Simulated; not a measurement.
# Timings for Sn2Ge: PBE, HSE06 and more

The system is a crystal of composition Sn2Ge. A run at the HSE06 level (6 atoms, 6×6×2 k mesh) finished in 9.5 min, on 4 threads of an Intel Xeon at 2.5 GHz (Skylake/Cascade Lake). Every run below took under ten minutes.

Cell: 6 atoms, space group P3m1, edges of 4.456, 4.456 and 10.830 Å, angles of 90°, 90° and 120°, 31.04 Å³ per atom. Single points with forces, stress and bands on a path, computed with an electronic-structure code. Settings: a 6×6×2 k mesh; no spin polarisation. Each run used 4 threads of an Intel Xeon at 2.5 GHz (Skylake/Cascade Lake).

| Method | Basis | Gap (eV) | Pressure (GPa) | Largest force (eV/Å) | Wall time | Notes |
| --- | --- | --- | --- | --- | --- | --- |
| PBE | PAW, 420 eV | none | 1.9 | 0.068 | 26 s |  |
| r²SCAN | PAW, 500 eV | none | 0.0 | 0.002 | 26 s |  |
| HSE06 | PAW, 420 eV | none | −0.1 | 0.042 | 9.5 min | also fields on a grid |

No ratio to PBE is drawn for r²SCAN or HSE06, since the runs differ in settings.

Starting cell: 6 atoms, space group P3m1, edges of 4.509, 4.509 and 11.023 Å, angles of 90°, 90° and 120°, 32.35 Å³ per atom. Relaxation of cell and atoms, run with an electronic-structure code. Further output: fields on a grid. Settings: plane waves to 500 eV with PAW; a 6×6×2 k mesh; no spin polarisation. r²SCAN took 2.4 min on 4 threads of an Intel Xeon at 2.5 GHz (Skylake/Cascade Lake). Result: relaxed volume 31.04 Å³/atom, no gap.

The HSE06 run was launched with `dft run input.yaml --threads 4 --pin off --max-ram 6451MiB --backend cpu --events-out ev --progress --plain --runs-dir out`.

Each time is the wall time of a single run on a shared host, where other jobs can slow it. The times of the program are those of a development build of December 2026. Results belong to these settings; their convergence is not shown here.
